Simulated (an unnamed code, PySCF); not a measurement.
# The cost of calculations on C3F6

C3F6 (SMILES FC1(F)C(F)(F)C1(F)F) has 9 atoms, and is taken here as neutral and with spin multiplicity 1. A run at the CCSD(T)/def2-SVP level (126 basis functions) took 18 s in the unnamed code, on 4 threads of an Intel Xeon Platinum 8375C (Ice Lake).

Neighbour distances: C–F 1.32 Å, C–C 1.52 Å. Single points, computed with the unnamed code. Each run used 4 threads of an Intel Xeon Platinum 8375C (Ice Lake).

| Method | Basis | Energy (hartree) | Correlation energy (hartree) | HOMO–LUMO gap (eV) | Wall time | Notes |
| --- | --- | --- | --- | --- | --- | --- |
| LDA | def2-TZVPP (279 functions) | −708.81666 | – | 6.04 | 1.6 s |  |
| BLYP-D4 | def2-TZVPP (279 functions) | −713.53680 | – | 6.36 | 2.2 s |  |
| B97M-V | def2-TZVPP (279 functions) | −713.38743 | – | 7.18 | 8.0 s |  |
| r²SCAN-D4 | def2-TZVPP (279 functions) | −713.30025 | – | 6.88 | 5.5 s | also forces |
| HSE06-D4 | def2-TZVPP (279 functions) | −712.88364 | – | 8.32 | 3.6 s |  |
| PBE0-D4 | def2-TZVPP (279 functions) | −712.91302 | – | 9.12 | 3.9 s |  |
| r²SCAN0-D4 | def2-TZVPP (279 functions) | −713.20207 | – | 9.54 | 4.7 s |  |
| PBE-QIDH | def2-TZVPP (279 functions) | −712.80975 | – | – | 8.5 s | 9 frozen orbitals |
| MP2 | def2-TZVPP (279 functions) | −712.38453 | −1.93575 | – | 4.9 s | 9 frozen orbitals |
| RPA@PBE | def2-TZVPP (279 functions) | −713.22109 | −2.88875 | – | 6.5 s | 9 frozen orbitals |
| CCSD(T) | def2-SVP (126 functions) | −711.09803 | −1.53143 | – | 18 s | 9 frozen orbitals |

With matching settings and hardware, PBE-QIDH/def2-TZVPP took about 5.5 times as long as LDA/def2-TZVPP, MP2/def2-TZVPP about 3.2 times and RPA@PBE/def2-TZVPP about 4.2 times. No ratio to LDA/def2-TZVPP is drawn for r²SCAN-D4/def2-TZVPP or CCSD(T)/def2-SVP, since the runs differ in settings.

Another geometry was used too. Neighbour distances: C–F 1.33 Å, C–C 1.52 Å. NMR calculations with field gradients, computed with PySCF 2.14.0 (with in-house routines). Settings: density fitting. Hardware for each run: 1 thread of an Arm Neoverse V1.

| Method | Basis | Mean C shielding (ppm) | HOMO–LUMO gap (eV) | Notes |
| --- | --- | --- | --- | --- |
| KT3 | aug-pcSseg-1 (234 functions) | 73.9 | 6.10 | continuum solvent, tetrahydrofuran |
| PBE0 | pcSseg-1 (153 functions) | 76.7 | 9.05 |  |

The CCSD(T)/def2-SVP run was launched with `dft run in.yaml --threads 4 --pin off --events-out ev --progress --plain --max-ram 11315MiB`.

Times are wall-clock times, each measured once on a host shared with other jobs, which makes it rough. The times of the unnamed code are those of a development build of December 2026. Unless noted, its times include a search for a lower state from other starts. The results hold for the settings shown, and need not be converged.
